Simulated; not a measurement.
# CH10N2Si2 at 8 levels of theory: results, times and hardware

CH10N2Si2 (SMILES N[SiH2]C[SiH2]N) has 15 atoms, and is taken here as neutral and with spin multiplicity 1. A run at the CCSD(T)/def2-TZVPP level (317 basis functions) needed 5.5 s, on one NVIDIA H100 GPU and 2 threads of an AMD EPYC 7R13 (Zen 3). Every run below took under ten seconds.

Neighbour distances include: Si–N 1.72 Å, Si–C 1.86 Å, Si–H 1.49 to 1.50 Å, N–H 1.01 Å. Single points, computed with an electronic-structure code. Hardware for each run: one NVIDIA H100 GPU and 2 threads of an AMD EPYC 7R13 (Zen 3).

| Method | Basis | Energy (hartree) | Correlation energy (hartree) | HOMO–LUMO gap (eV) | Dipole (D) | Wall time | Notes |
| --- | --- | --- | --- | --- | --- | --- | --- |
| PBE-D4 | def2-TZVPP (317 functions) | −732.27287 | – | 5.43 | 1.27 | 2.4 s | also forces |
| r²SCAN-D4 | def2-TZVPP (317 functions) | −732.62990 | – | 6.20 | 1.30 | 3.3 s | also forces |
| B3LYP-D4 | def2-TZVPP (317 functions) | −732.84012 | – | 7.20 | 1.30 | 2.9 s | also forces |
| PBE0-D4 | def2-TZVPP (317 functions) | −732.35175 | – | 7.67 | – | 2.8 s |  |
| ωB97X-V | def2-TZVPP (317 functions) | −732.63315 | – | 12.06 | – | 3.4 s |  |
| B2PLYP | def2-TZVPP (317 functions) | −732.39679 | – | – | – | 3.3 s | 13 frozen orbitals |
| MP2 | def2-QZVPP (611 functions) | −731.56745 | −0.92347 | – | – | 5.5 s | 13 frozen orbitals |
| CCSD(T) | def2-TZVPP (317 functions) | −731.57323 | −0.95556 | – | – | 5.5 s | 13 frozen orbitals |

No ratio to PBE-D4/def2-TZVPP is drawn for the higher levels, because of different settings or a GPU on a shared host.

The CCSD(T)/def2-TZVPP run was launched with `dft run in.yaml --threads 2 --pin off --events-out ev --progress --plain --max-ram 22528MiB --backend cuda --devices 0, --max-vram 18GiB`.

Each time is the wall time of a single run on a shared host, where other jobs can slow it. Other jobs may have used the GPU too. The times of the program are those of a development build of December 2026. Unless noted, its times include a search for a lower state from other starts. Results belong to these settings; their convergence is not shown here.
